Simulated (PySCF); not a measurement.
# Timings for C4H8Ge: r²SCAN, PBE0 and more

C4H8Ge (SMILES C=C1C[CH]1[GeH3]) has 13 atoms, and is taken here as neutral and with spin multiplicity 1. A run at the PBE0/def2-SVP level (128 basis functions) needed 70 s in PySCF, on 1 thread of an Intel Xeon at 2.7 GHz.

Neighbour distances: Ge–C 1.95 Å, C–C 1.31 to 1.53 Å, Ge–H 1.49 to 1.50 Å, C–H 1.08 to 1.09 Å. Single points with forces, computed with PySCF 2.14.0. Hardware for each run: 1 thread of an Intel Xeon at 2.7 GHz.

| Method | Basis | Energy (hartree) | HOMO–LUMO gap (eV) | Dipole (D) | Wall time |
| --- | --- | --- | --- | --- | --- |
| r²SCAN | def2-SVP (128 functions) | −2233.67800 | 5.80 | 0.59 | 1.7 min |
| HF | def2-SVP (128 functions) | −2231.03720 | 13.82 | 0.60 | 25 s |
| B3LYP | cc-pVDZ (123 functions) | −2234.17681 | 7.03 | 0.60 | 78 s |
| PBE0 | def2-SVP (128 functions) | −2233.33188 | 7.50 | 0.58 | 70 s |

On like hardware and at like settings, PBE0/def2-SVP took about 0.69 times as long as r²SCAN/def2-SVP. A ratio under one can come from fewer iterations or a quieter host. No ratio to r²SCAN/def2-SVP is drawn for B3LYP/cc-pVDZ, since the runs differ in settings.

The PBE0/def2-SVP run was launched with `OMP_NUM_THREADS=1 python calc.py`.

Each time is the wall time of a single run on a host shared with other jobs, which makes it rough. Results belong to these settings; their convergence is not shown here.
